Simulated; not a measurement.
# How long does CCSD(T) take for FeI2?

FeI2 has 3 atoms, and is taken here as neutral and with spin multiplicity 1. A run at the CCSD(T)/def2-TZVPP level (164 basis functions) took 6.6 min, on 4 threads of an Intel Xeon Platinum 8175M (Skylake), building on an earlier run.

Neighbour distances: Fe–I 2.39 Å. Single points, computed with an electronic-structure code. Settings: no search from other starts. Hardware for each run: 4 threads of an Intel Xeon Platinum 8175M (Skylake).

| Method | Basis | Energy (hartree) | Correlation energy (hartree) | HOMO–LUMO gap (eV) | Wall time | Notes |
| --- | --- | --- | --- | --- | --- | --- |
| LDA | def2-TZVP (145 functions) | −1855.87300 | – | – | 3.9 s | core potential; started from an earlier run |
| PBE-D4 | def2-TZVP (145 functions) | −1858.89836 | – | – | 20 s | core potential; started from an earlier run; also forces |
| B97M-V | def2-TZVP (145 functions) | −1858.82990 | – | 1.51 | 88 s | core potential; started from an earlier run |
| r²SCAN-D4 | def2-TZVP (145 functions) | −1859.35460 | – | 0.95 | 22 s | core potential; started from an earlier run |
| HF | STO-3G (72 functions) | −14950.23156 | – | 12.02 | 4.2 s |  |
| BHLYP-D4 | def2-TZVP (145 functions) | −1858.99268 | – | 6.54 | 16 s | core potential; started from an earlier run |
| PBE0-D4 | def2-TZVP (145 functions) | −1858.92889 | – | 3.79 | 32 s | core potential; started from an earlier run |
| r²SCANh-D4 | def2-TZVP (145 functions) | −1859.30869 | – | 2.43 | 49 s | core potential; started from an earlier run |
| B2PLYP | def2-TZVP (145 functions) | −1858.58112 | – | – | 1.9 min | 13 frozen orbitals; core potential; started from an earlier run |
| MP2 | def2-TZVP (145 functions) | −1857.14710 | −1.43227 | – | 25 s | 13 frozen orbitals; core potential; started from an earlier run |
| CCSD(T) | def2-TZVPP (164 functions) | −1857.26767 | −1.54880 | – | 6.6 min | 13 frozen orbitals; core potential; started from an earlier run |

No ratio to PBE-D4/def2-TZVP is drawn for the higher levels, since the runs differ in settings. The T1 diagnostic reaches 0.050, so coupled cluster is less dependable here than usual.

The CCSD(T)/def2-TZVPP run was launched with `dft run in.yaml --threads 4 --pin off --events-out ev --progress --plain --max-ram 3916MiB`.

Times are wall-clock times, each measured once on a shared host, where other jobs can slow it. The times of the program are those of a development build of December 2026. Results belong to these settings; their convergence is not shown here.
